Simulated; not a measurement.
# K2Se at 4 levels of theory: results, times and hardware

K2Se has 3 atoms, and is taken here as neutral and with spin multiplicity 1. A run at the CCSD(T)/def2-TZVPPD level (129 basis functions) needed 4.2 s, on 4 threads of an Arm Neoverse V1, building on an earlier run.

Neighbour distances: K–Se 2.95 Å, K–K 4.57 Å. Single points, run with an electronic-structure code. Hardware for each run: 4 threads of an Arm Neoverse V1.
- PBE-D4 (def2-TZVPD, 129 functions; no search from other starts; started from an earlier run): 1.8 s; energy −3600.67672 hartree, HOMO–LUMO gap 0.97 eV
- r²SCAN-D4 (def2-TZVPD, 129 functions; no search from other starts; started from an earlier run): 3.9 s; energy −3601.38746 hartree, HOMO–LUMO gap 1.33 eV
- PBE0-D4 (def2-TZVPD, 129 functions): 2.3 s; energy −3600.84623 hartree, HOMO–LUMO gap 2.15 eV
- CCSD(T) (def2-TZVPPD, 129 functions; 19 frozen orbitals; no search from other starts; started from an earlier run): 4.2 s; energy −3598.86729 hartree, correlation energy −0.64867 hartree

No ratio to PBE-D4/def2-TZVPD is drawn for r²SCAN-D4/def2-TZVPD, PBE0-D4/def2-TZVPD or CCSD(T)/def2-TZVPPD, because of different settings or a start from an earlier run.

The CCSD(T)/def2-TZVPPD run was launched with `dft run in.yaml --threads 4 --pin off --events-out ev --progress --plain --max-ram 3916MiB`.

Times are wall-clock times, each measured once on a host shared with other jobs, which makes it rough. The times of the program are those of a development build of December 2026. Unless noted, its times include a search for a lower state from other starts. Results belong to these settings; their convergence is not shown here.
